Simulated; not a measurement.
# Timings for GaNH6: PBE, CCSD(T) and more

GaNH6 (SMILES [NH3+][GaH3-]) has 8 atoms, and is taken here as neutral and with spin multiplicity 3, which need not be its ground state. A run at the CCSD(T)/aug-cc-pVDZ level (113 basis functions) finished in 3.9 min, on 1 thread of an Arm Neoverse V2. Every run below took under five minutes.

Neighbour distances: Ga–N 2.15 Å, Ga–H 1.58 Å, N–H 1.01 Å. Single points, computed with an electronic-structure code. Settings: unrestricted. Each run used 1 thread of an Arm Neoverse V2.

| Method | Basis | Energy (hartree) | Correlation energy (hartree) | Wall time | Notes |
| --- | --- | --- | --- | --- | --- |
| BLYP | aug-cc-pVDZ (113 functions) | −1983.01453 | – | 68 s |  |
| PBE | aug-cc-pVDZ (113 functions) | −1982.60849 | – | 47 s |  |
| HF | aug-cc-pVDZ (113 functions) | −1980.93910 | – | 35 s |  |
| B3LYP | 6-31G* (62 functions) | −1982.75908 | – | 37 s |  |
| MP2 | aug-cc-pVDZ (113 functions) | −1981.24742 | −0.30833 | 35 s | 10 frozen orbitals |
| CCSD(T) | aug-cc-pVDZ (113 functions) | −1981.29839 | −0.35929 | 3.9 min | 10 frozen orbitals |

No ratio to PBE/aug-cc-pVDZ is drawn for B3LYP/6-31G*, MP2/aug-cc-pVDZ or CCSD(T)/aug-cc-pVDZ, because of different settings or searches for a lower state. MP2/aug-cc-pVDZ gives 86 % of the correlation energy of CCSD(T)/aug-cc-pVDZ.

The CCSD(T)/aug-cc-pVDZ run was launched with `dft run run.yaml --threads 1 --pin off --max-ram 2610MiB --events-out events.jsonl --progress --plain --runs-dir runs`.

Times are wall-clock times, each measured once on a host shared with other jobs, which makes it rough. The times of the program are those of a development build of December 2026. Unless noted, its times include a search for a lower state from other starts. The results hold for the settings shown, and need not be converged.
